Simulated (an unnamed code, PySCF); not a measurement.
# Timings for C2H10O2SSi2: r²SCAN and more

C2H10O2SSi2 (SMILES COCS[SiH2]O[SiH3]) has 17 atoms, and is taken here as neutral and with spin multiplicity 1.

Neighbour distances include: Si–S 2.15 Å, C–S 1.84 Å, Si–O 1.61 to 1.63 Å, C–O 1.38 to 1.41 Å. Single points, run with the unnamed code. Each one ran with 4 threads of an Arm Neoverse V1.
- r²SCAN-D4 (def2-SVP, 160 functions; no search from other starts): 2.4 s; energy −1209.24117 hartree
- HF (STO-3G, 57 functions): 0.24 s; energy −1192.75570 hartree

No cost ratio is given, since the runs differ in settings.

Another geometry was used too. Neighbour distances include: Si–S 2.15 Å, C–S 1.81 Å, Si–O 1.61 to 1.62 Å, C–O 1.40 to 1.41 Å. NMR calculation with field gradients and fields on a grid, computed with PySCF 2.14.0 (with in-house routines). Settings: pcSseg-1 (190 functions); density fitting; PBE0. Result: mean C shielding 119.3 ppm, mean H shielding 27.06 ppm, HOMO–LUMO gap 6.91 eV.

The r²SCAN-D4/def2-SVP run was launched with `dft run input.yaml --threads 4 --pin off --max-ram 7830MiB --events-out events.jsonl --progress --plain --runs-dir runs`.

Times are wall-clock times, each measured once on a host shared with other jobs, which makes it rough. The unnamed code was a development build of December 2026, and later builds may differ in speed. Unless noted, its times include a search for a lower state from other starts. The results hold for the settings shown, and need not be converged.
